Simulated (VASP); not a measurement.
# What PBE and r²SCAN cost for Fe3Co3

The system is a slab of composition Fe3Co3. A run at the r²SCAN level (6 atoms, 6×6×1 k mesh) finished in 30 min in VASP, with 1 MPI rank on an AMD EPYC (Zen 5).

Cell: 6 atoms, edges of 2.857, 2.857 and 17.142 Å, angles of 90°. Single points with forces, stress and populations, run with VASP 6.6.1. Settings: a 6×6×1 k mesh; spin-polarised. Each run used 1 MPI rank on an AMD EPYC (Zen 5).
- PBE (plane waves to 520 eV with PAW (Co, Fe)): 8.1 min; no gap, largest force 1.373 eV/Å, net moment 14.02 μB
- r²SCAN (plane waves to 580 eV with PAW (Co, Fe); also fields on a grid): 30 min; no gap, largest force 1.490 eV/Å, net moment 14.83 μB

No cost ratio is given, since the runs differ in settings. The forces show that the atoms are well away from equilibrium. The time of r²SCAN includes a first step with PBE, which took 8.8 min.

Each step of the r²SCAN run was launched with `mpirun -np 1 vasp_std > vasp.out`.

Each time is the wall time of a single run on a host shared with other jobs, which makes it rough. The results hold for the settings shown, and need not be converged.
